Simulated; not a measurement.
# CH2AlGeO at 2 levels of theory: results, times and hardware

CH2AlGeO has 6 atoms, and is taken here as neutral and with spin multiplicity 2. A run at the r²SCAN-D4/def2-SVP level (88 basis functions) needed 1.6 s, on 2 threads of an Intel Xeon 6975P-C (Granite Rapids). Every run below took under ten seconds.

Neighbour distances include: Al–Ge 2.47 Å, Ge–C 1.92 Å, Al–O 1.74 Å, Al–C 2.28 Å. Single points, run with an electronic-structure code. Settings: unrestricted. Hardware for each run: 2 threads of an Intel Xeon 6975P-C (Granite Rapids).

| Method | Basis | Energy (hartree) | Wall time | Notes |
| --- | --- | --- | --- | --- |
| r²SCAN-D4 | def2-SVP (88 functions) | −2433.40434 | 1.6 s | no search from other starts |
| HF | STO-3G (39 functions) | −2403.11228 | 0.34 s |  |

No cost ratio is given, since the runs differ in settings.

The r²SCAN-D4/def2-SVP run was launched with `dft run input.yaml --threads 2 --pin off --max-ram 4350MiB --events-out events.jsonl --progress --plain --runs-dir runs`.

Times are wall-clock times, each measured once on a shared host, where other jobs can slow it. The times of the program are those of a development build of December 2026. Unless noted, its times include a search for a lower state from other starts. Results belong to these settings; their convergence is not shown here.
